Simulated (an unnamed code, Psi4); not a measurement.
# Timings for Te2: PBE, full CI and more

Te2 has 2 atoms, and is taken here with a charge of −1 and with spin multiplicity 2. A run at the full CI/STO-3G level (54 basis functions) took 3.9 s in the unnamed code, on 1 thread of an Arm Neoverse V1.

Neighbour distances: Te–Te 3.41 Å. The geometry need not be a minimum. Single points, computed with the unnamed code. Settings: STO-3G (54 functions); unrestricted. Each one ran with 1 thread of an Arm Neoverse V1.

| Method | Energy (hartree) | Correlation energy (hartree) | Wall time | Notes |
| --- | --- | --- | --- | --- |
| PBE | −13097.15839 | – | 13 s |  |
| SVWN5 | −13086.41658 | – | 6.9 s |  |
| r²SCAN | −13098.77881 | – | 54 s |  |
| HF | −13094.17030 | – | 21 s |  |
| B3LYP | −13098.39797 | – | 15 s |  |
| HSE06 | −13097.89284 | – | 30 s |  |
| PBE0 | −13097.84295 | – | 9.6 s |  |
| B2PLYP | −13097.39681 | – | 47 s | 36 frozen orbitals |
| MP2 | −13094.17771 | −0.00741 | 36 s | 36 frozen orbitals |
| CCSD(T) | −13094.19983 | −0.02953 | 37 s | 36 frozen orbitals |
| CCSDT | −13094.20005 | −0.02975 | 37 s | 36 frozen orbitals |
| CCSDT(Q) | −13094.20005 | −0.02975 | 38 s | 36 frozen orbitals |
| CCSDTQ | −13094.20005 | −0.02975 | 96 s | 36 frozen orbitals |

No ratio to PBE is drawn for the higher levels, because of different settings or searches for a lower state. ⟨S²⟩ of the unrestricted determinant reaches 1.17, against 0.75 for a pure spin state. CCSDTQ lies 0.22 millihartree below CCSD(T). The T1 diagnostic reaches 0.092, so coupled cluster is less dependable here than usual.

Another geometry was used too. No bond of normal length joins Te and Te, which come within 4.10 Å. The geometry need not be a minimum. Single points, computed with the unnamed code. Settings: STO-3G (54 functions); unrestricted. Each one ran with 1 thread of an Arm Neoverse V1.

| Method | Energy (hartree) | Correlation energy (hartree) | Wall time | Notes |
| --- | --- | --- | --- | --- |
| PBE | −13097.10337 | – | 80 s |  |
| RPA@PBE | −13094.20314 | −0.16640 | 82 s | 36 frozen orbitals |

No ratio is drawn from the two times, because of searches for a lower state. ⟨S²⟩ of the unrestricted determinant reaches 1.52, against 0.75 for a pure spin state.

Another geometry was used too. Neighbour distances: Te–Te 2.73 Å. Single points, run with the unnamed code. Settings: STO-3G (54 functions); unrestricted. Hardware for each run: 1 thread of an Arm Neoverse V1.

| Method | Energy (hartree) | Wall time | Notes |
| --- | --- | --- | --- |
| PBE | −13097.21727 | 7.5 s |  |
| full CI | −13094.25986 | 3.9 s | 36 frozen orbitals |

No cost ratio is given, because of searches for a lower state.

The geometry is the same as just above. Single points, run with Psi4 1.11. Settings: unrestricted. Each run used 1 thread of an Intel Xeon 6975P-C (Granite Rapids).

| Method | Basis | Energy (hartree) | Correlation energy (hartree) | Notes |
| --- | --- | --- | --- | --- |
| mPWPW | def2-TZVP (100 functions) | −536.38118 | – | density fitting; core potential; also forces |
| HF | 3-21G (62 functions) | −13165.48559 | – | also forces |
| M06-2X | STO-3G (54 functions) | −13098.93840 | – |  |
| CCSD(T) | 3-21G (62 functions) | −13165.56478 | −0.07918 | 36 frozen orbitals |

No ratio to mPWPW/def2-TZVP is drawn for M06-2X/STO-3G or CCSD(T)/3-21G, since the runs differ in settings. The highest filled level lies above zero in at least one run, where the extra charge is then held only by the finite basis.

The full CI/STO-3G run was launched with `dft run job.yaml --threads 1 --pin off --max-ram 2610MiB --events-out events.jsonl --progress --plain --runs-dir runs`.

Each time is the wall time of a single run on a shared host, where other jobs can slow it. The unnamed code was a development build of December 2026, and later builds may differ in speed. Unless noted, its times include a search for a lower state from other starts. The results hold for the settings shown, and need not be converged.
